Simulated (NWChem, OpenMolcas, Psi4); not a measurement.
# MgHSCl: results and run times by method

MgHSCl (SMILES [SH][Mg][Cl]) has 4 atoms, and is taken here as neutral and with spin multiplicity 1. A run at the CCSD/cc-pVTZ level (116 basis functions) finished in 93 s in Psi4, on 1 thread of an Intel Xeon 6975P-C (Granite Rapids).

Neighbour distances: Mg–Cl 2.18 Å, Mg–S 2.28 Å, S–H 1.35 Å. Single points, computed with Psi4 1.11. Settings: cc-pVTZ (116 functions).

| Method | Energy (hartree) | Correlation energy (hartree) | HOMO–LUMO gap (eV) | Dipole (D) | Wall time | Hardware | Notes |
| --- | --- | --- | --- | --- | --- | --- | --- |
| PBE | −1058.75019 | – | 3.96 | 0.94 | 88 s | 1 thread, AMD EPYC 7R43 (Zen 3) | also forces |
| r²SCAN | −1059.15591 | – | 4.68 | 0.92 | 1.8 min | 1 thread, AMD EPYC 7R43 (Zen 3) | also forces |
| HF | −1057.40141 | – | 10.76 | 0.91 | 78 s | 1 thread, Intel Xeon 6975P-C (Granite Rapids) | also forces |
| B3LYP | −1059.29407 | – | 5.30 | 0.93 | 70 s | 1 thread, Intel Xeon 6975P-C (Granite Rapids) | also forces |
| PBE0 | −1058.84284 | – | 5.85 | 0.94 | 69 s | 1 thread, Intel Xeon 6975P-C (Granite Rapids) | also forces |
| DSD-PBEP86 | −1058.37532 | – | – | – | 57 s | 1 thread, Intel Xeon Platinum 8259CL (Cascade Lake) | 11 frozen orbitals; density fitting for correlation |
| MP2 | −1057.82252 | −0.42111 | – | – | 52 s | 1 thread, Intel Xeon 6975P-C (Granite Rapids) | 11 frozen orbitals |
| MP3 | −1057.86011 | −0.45870 | – | – | 93 s | 1 thread, Intel Xeon Platinum 8259CL (Cascade Lake) | 11 frozen orbitals |
| CCSD | −1057.85846 | −0.45705 | – | – | 93 s | 1 thread, Intel Xeon 6975P-C (Granite Rapids) | 11 frozen orbitals |

On like hardware and at like settings, CCSD took about 1.8 times as long as MP2. No ratio to MP2 is drawn for MP3, since the runs differ in hardware. MP2 gives 92 % of the correlation energy of CCSD.

The geometry is the same as above. Single points, computed with NWChem 7.3.0.

| Method | Basis | Energy (hartree) | Correlation energy (hartree) | HOMO–LUMO gap (eV) | Dipole (D) | Hardware | Notes |
| --- | --- | --- | --- | --- | --- | --- | --- |
| B97-D | pcseg-1 | −1059.15999 | – | – | – | 1 thread, Intel Xeon Platinum 8488C (Sapphire Rapids) |  |
| r²SCAN | 3-21G (41 functions) | −1053.69390 | – | – | 1.44 | 1 thread, Intel Xeon Platinum 8488C (Sapphire Rapids) |  |
| revPBE0 | 6-31G (41 functions) | −1058.90667 | – | 5.58 | 1.45 | 1 thread, Intel Xeon Platinum 8259CL (Cascade Lake) | also forces |
| MP2 | def2-SVPD (83 functions) | −1057.34816 | −0.32197 | – | – | 1 thread, Intel Xeon Platinum 8488C (Sapphire Rapids) | 11 frozen orbitals |

No ratio to B97-D/pcseg-1 is drawn for r²SCAN/3-21G, revPBE0/6-31G or MP2/def2-SVPD, since the runs differ in hardware or settings.

The geometry is the same as above. Single points, run with OpenMolcas 26.06. Each one ran with 1 thread of an Arm Neoverse V2.

| Method | Basis | Energy (hartree) | Correlation energy (hartree) | HOMO–LUMO gap (eV) | Dipole (D) | Notes |
| --- | --- | --- | --- | --- | --- | --- |
| SVWN5 | def2-SVP (59 functions) | −1055.04548 | – | 3.83 | 1.08 | also forces |
| HF | def2-SVP (59 functions) | −1057.01338 | – | 10.77 | 1.04 | also forces |
| B3LYP | def2-SVP (59 functions) | −1058.90511 | – | 5.28 | 1.01 | also forces |
| MP2 | 6-311+G** (96 functions) | −1057.78099 | −0.40984 | – | – | 11 frozen orbitals |

The CCSD/cc-pVTZ run was launched with `python run_ase.py`.

Times are wall-clock times, each measured once on a shared host, where other jobs can slow it. Results belong to these settings; their convergence is not shown here.
